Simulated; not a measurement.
GeNH2: results and run times by method

GeNH2 has 4 atoms, and is taken here with a charge of +1 and with spin multiplicity 5, which need not be its ground state. A run at the CCSDT(Q)/cc-pVTZ level (101 basis functions) took 12 s, on one NVIDIA H100 GPU and 2 threads of an AMD EPYC 7R13 (Zen 3). Every run below took under a minute.

Neighbour distances: Ge–N 1.94 Å, Ge–H 1.55 Å. Single points, computed with an electronic-structure code. Settings: cc-pVTZ (101 functions); unrestricted.

Method    Energy (hartree)  Correlation energy (hartree)  Wall time  Hardware                                            Notes
PBE       −2132.05717       –                             1.9 s      1 × NVIDIA H100 + 2 threads, AMD EPYC 7R13 (Zen 3)
r²SCAN    −2132.41298       –                             2.4 s      1 × NVIDIA H100 + 2 threads, AMD EPYC 7R13 (Zen 3)
HF        −2130.59988       –                             1.4 s      1 thread, AMD EPYC 7R13 (Zen 3)
B3LYP     −2132.49140       –                             1.5 s      1 × NVIDIA H100 + 2 threads, AMD EPYC 7R13 (Zen 3)
PBE0      −2132.12000       –                             1.7 s      1 × NVIDIA H100 + 2 threads, AMD EPYC 7R13 (Zen 3)
ωB97M-V   −2132.30700       –                             2.3 s      1 × NVIDIA H100 + 2 threads, AMD EPYC 7R13 (Zen 3)
B2PLYP    −2131.99116       –                             1.6 s      1 × NVIDIA H100 + 2 threads, AMD EPYC 7R13 (Zen 3)  15 frozen orbitals
RPA@PBE   −2130.95179       −0.40329                      6.0 s      1 × NVIDIA H100 + 2 threads, AMD EPYC 7R13 (Zen 3)  15 frozen orbitals
CCSD(T)   −2130.81752       −0.21761                      2.4 s      1 × NVIDIA H100 + 2 threads, AMD EPYC 7R13 (Zen 3)  15 frozen orbitals
CCSDT(Q)  −2130.81898       −0.21907                      12 s       1 × NVIDIA H100 + 2 threads, AMD EPYC 7R13 (Zen 3)  15 frozen orbitals

No ratio to PBE is drawn for the higher levels, because of searches for a lower state. CCSDT(Q) lies 1.46 millihartree below CCSD(T).

The CCSDT(Q) run was launched with:
    dft run in.yaml --threads 2 --pin off --events-out ev --progress --plain --max-ram 23808MiB --backend cuda --devices 0, --max-vram 18GiB

Each time is the wall time of a single run on a shared host, where other jobs can slow it. Other jobs may have used the GPU too. The times of the program are those of a development build of December 2026. Unless noted, its times include a search for a lower state from other starts. The results hold for the settings shown, and need not be converged.
